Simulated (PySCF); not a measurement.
# The cost of calculations on CH7B2O2P

CH7B2O2P (SMILES BOB(P)OC) has 13 atoms, and is taken here as neutral and with spin multiplicity 1. An NMR calculation at the B3LYP/pcSseg-1 level (144 basis functions) finished in 12 s in PySCF, on 1 thread of an Arm Neoverse V1. Every run below took under a minute.

Neighbour distances include: B–P 1.94 Å, C–O 1.41 Å, B–O 1.34 to 1.38 Å, P–H 1.42 to 1.43 Å. NMR calculations, computed with PySCF 2.14.0 (with in-house routines). Settings: pcSseg-1 (144 functions); density fitting. Each run used 1 thread of an Arm Neoverse V1.

| Method | Mean C shielding (ppm) | Mean H shielding (ppm) | HOMO–LUMO gap (eV) | Wall time |
| --- | --- | --- | --- | --- |
| B97-D | 126.2 | 27.61 | 4.22 | 19 s |
| PBE | 126.7 | 27.29 | 4.05 | 19 s |
| B3LYP | 126.7 | 27.62 | 5.76 | 12 s |
| LC-ωPBE | 136.4 | 27.54 | 11.19 | 22 s |
| PBE0 | 132.3 | 27.45 | 6.22 | 12 s |

With matching settings and hardware, PBE0 took about 0.65 times as long as PBE. A ratio under one can come from fewer iterations or a quieter host.

Each time is the wall time of a single run on a shared host, where other jobs can slow it. Results belong to these settings; their convergence is not shown here.
